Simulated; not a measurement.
# How long does CCSD(T) take for C3HF?

C3HF (SMILES FC1[C]=[C-]1) has 5 atoms, and is taken here with a charge of −1 and with spin multiplicity 2. A run at the CCSD(T)/def2-SVPD level (91 basis functions) needed 13 s, on 2 threads of an Arm Neoverse V1.

Neighbour distances: C–F 1.45 Å, C–C 1.32 to 1.49 Å, C–H 1.10 Å. Single points, run with an electronic-structure code. Settings: unrestricted. Each one ran with 2 threads of an Arm Neoverse V1.
- MP2 (def2-TZVPPD, 168 functions; 4 frozen orbitals): 5.7 s; energy −214.23666 hartree, correlation energy −0.71197 hartree
- CCSD(T) (def2-SVPD, 91 functions; 4 frozen orbitals): 13 s; energy −213.91282 hartree, correlation energy −0.63390 hartree

No cost ratio is given, since the runs differ in settings.

Another geometry was used too. Neighbour distances: C–F 1.49 Å, C–C 1.34 to 1.59 Å, C–H 1.10 Å. Single point, run with an electronic-structure code. Settings: def2-SVPD (91 functions); unrestricted; no search from other starts. r²SCAN-D4 took 1.9 s on 2 threads of an Arm Neoverse V1. Result: energy −214.33791 hartree.

The CCSD(T)/def2-SVPD run was launched with `dft run input.yaml --threads 2 --pin off --max-ram 4350MiB --events-out events.jsonl --progress --plain --runs-dir runs`.

Each time is the wall time of a single run on a host shared with other jobs, which makes it rough. The times of the program are those of a development build of December 2026. Unless noted, its times include a search for a lower state from other starts. Results belong to these settings; their convergence is not shown here.
